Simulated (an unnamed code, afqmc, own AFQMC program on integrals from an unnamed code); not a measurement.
# AlSiH3 at 12 levels of theory: results, times and hardware

AlSiH3 has 5 atoms, and is taken here as neutral and with spin multiplicity 1. A run at the CCSDT(Q)/cc-pVTZ level (110 basis functions) finished in 11 s in the unnamed code, on one NVIDIA H100 GPU and 2 threads of an AMD EPYC 7R13 (Zen 3).

Neighbour distances: Al–Si 2.39 Å, Si–H 1.50 Å, Al–H 1.58 to 1.59 Å. Single points, computed with the unnamed code.

| Method | Basis | Energy (hartree) | Correlation energy (hartree) | Wall time | Hardware | Notes |
| --- | --- | --- | --- | --- | --- | --- |
| PBE | cc-pVTZ (110 functions) | −533.34227 | – | 19 s | 1 thread, AMD EPYC 7R13 (Zen 3) | unrestricted |
| r²SCAN | cc-pVTZ (110 functions) | −533.58372 | – | 40 s | 1 thread, AMD EPYC 7R13 (Zen 3) | unrestricted |
| HF | cc-pVTZ (110 functions) | −532.53630 | – | 6.0 s | 1 thread, AMD EPYC 7R13 (Zen 3) | unrestricted |
| B3LYP | cc-pVTZ (110 functions) | −533.68370 | – | 19 s | 1 thread, AMD EPYC 7R13 (Zen 3) | unrestricted |
| PBE0 | cc-pVTZ (110 functions) | −533.39751 | – | 15 s | 1 thread, AMD EPYC 7R13 (Zen 3) | unrestricted |
| ωB97M-V | cc-pVTZ (110 functions) | −533.58014 | – | 40 s | 1 thread, AMD EPYC 7R13 (Zen 3) | unrestricted |
| B2PLYP | cc-pVTZ (110 functions) | −533.39258 | – | 12 s | 1 thread, AMD EPYC 7R13 (Zen 3) | 10 frozen orbitals; unrestricted |
| MP2 | cc-pVDZ (51 functions) | −532.64322 | −0.13055 | 4.8 s | 1 thread, Arm Neoverse N1 | 10 frozen orbitals; unrestricted; also forces |
| RPA@PBE | cc-pVTZ (110 functions) | −532.88875 | −0.38008 | 23 s | 1 thread, AMD EPYC 7R13 (Zen 3) | 10 frozen orbitals; unrestricted |
| CCSD(T) | cc-pVTZ (110 functions) | −532.73429 | −0.23072 | 4.3 s | 1 thread, AMD EPYC 7R13 (Zen 3) | 10 frozen orbitals |
| CCSDT(Q) | 6-31G (32 functions) | −532.50973 | −0.10662 | 6.0 s | 1 thread, Arm Neoverse N1 | 10 frozen orbitals; unrestricted; no search from other starts |
| CCSDT(Q) | cc-pVTZ (110 functions) | −532.73728 | −0.23371 | 11 s | 1 × NVIDIA H100 + 2 threads, AMD EPYC 7R13 (Zen 3) | 10 frozen orbitals |

No ratio to PBE/cc-pVTZ is drawn for the higher levels, because of different hardware or settings or searches for a lower state. ⟨S²⟩ of the unrestricted determinant reaches 1.01, against 0.00 for a pure spin state. CCSDT(Q)/cc-pVTZ lies 2.99 millihartree below CCSD(T)/cc-pVTZ.

Another geometry was used too. Neighbour distances: Al–Si 2.56 Å, Si–H 1.53 Å, Al–H 1.60 Å. Single point, run with afqmc (an in-house AFQMC program). Settings: cc-pVDZ (51 functions); unrestricted; 10 correlated electrons; integrals made beforehand. AFQMC/HF (phaseless, with the HF trial state; statistical error 1.73 millihartree) result: energy −532.69895 hartree.

The CCSDT(Q)/cc-pVTZ run was launched with `dft run in.yaml --threads 2 --pin off --events-out ev --progress --plain --max-ram 16896MiB --backend cuda --devices 0, --max-vram 18GiB`.

Times are wall-clock times, each measured once on a host shared with other jobs, which makes it rough. Other jobs may have used the GPU too. The unnamed code was a development build of December 2026, and later builds may differ in speed. Unless noted, its times include a search for a lower state from other starts. Results belong to these settings; their convergence is not shown here.
